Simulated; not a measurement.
The cost of calculations on Sr7Ti8SbO24

The system is a supercell of composition Sr7Ti8SbO24 with a charge of +3 per cell. A run at the HSE06 level (40 atoms, 1×1×1 shifted k mesh) needed 80 s, on 7 threads of an Arm Neoverse V2.

Starting cell: 40 atoms, edges of 7.783 Å, angles of 90°, 11.79 Å³ per atom. Relaxation of the atoms, computed with an electronic-structure code. Further output: populations. Settings: plane waves to 420 eV with PAW; a 1×1×1 shifted k mesh; no spin polarisation; symmetry off. PBEsol took 48 s on 7 threads of an Arm Neoverse V2. Result: gap 2.17 eV.

Cell: 40 atoms, edges of 7.783 Å, angles of 90°, 11.79 Å³ per atom. Its atoms' positions may differ from those above. Single point with forces, populations and analysis of states, run with an electronic-structure code. Settings: plane waves to 420 eV with PAW; a 1×1×1 shifted k mesh; no spin polarisation; symmetry off. HSE06 took 80 s on 7 threads of an Arm Neoverse V2. Result: gap 3.67 eV, largest force 0.397 eV/Å.

The HSE06 run was launched with:
    dft run in.yaml --threads 7 --pin off --max-ram 13300MiB --runs-dir r --events-out ev --progress --plain

Each time is the wall time of a single run on a host shared with other jobs, which makes it rough. The times of the program are those of a development build of December 2026. Gaps lie between the cell's highest filled and lowest empty level on the k mesh. The 1×1×1 mesh is coarse, and a denser one would cost more. Results belong to these settings; their convergence is not shown here.
